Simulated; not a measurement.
CuIn: results and run times by method

The system is a crystal of composition CuIn. A relaxation of cell and atoms at the r²SCAN level (4 atoms, 12×12×10 k mesh) took 2.7 min, on 1 thread of an Intel Xeon Platinum 8259CL (Cascade Lake). Every run below took under five minutes.

Starting cell: 4 atoms, space group P6_3/mmc, edges of 4.177, 4.177 and 4.936 Å, angles of 90°, 90° and 120°, 18.64 Å³ per atom. Relaxations of cell and atoms, run with an electronic-structure code. Settings: no spin polarisation.

Method  Basis        k mesh    Relaxed volume (Å³/atom)  Gap (eV)  Wall time  Hardware                                             Notes
PBE     PAW, 420 eV  12×12×10  19.44                     none      99 s       1 thread, Arm Neoverse V2                            also fields on a grid
PBEsol  PAW, 420 eV  7×7×6     18.20                     none      4.5 s      2 threads, AMD EPYC 9R45 (Zen 5)
r²SCAN  PAW, 500 eV  12×12×10  18.62                     none      2.7 min    1 thread, Intel Xeon Platinum 8259CL (Cascade Lake)  also fields on a grid

No ratio to PBE is drawn for r²SCAN, since the runs differ in hardware and settings.

The r²SCAN run was launched with:
    dft run input.yaml --threads 1 --pin off --max-ram 2560MiB --backend cpu --events-out ev --progress --plain --runs-dir out

Each time is the wall time of a single run on a host shared with other jobs, which makes it rough. The times of the program are those of a development build of December 2026. The results hold for the settings shown, and need not be converged.
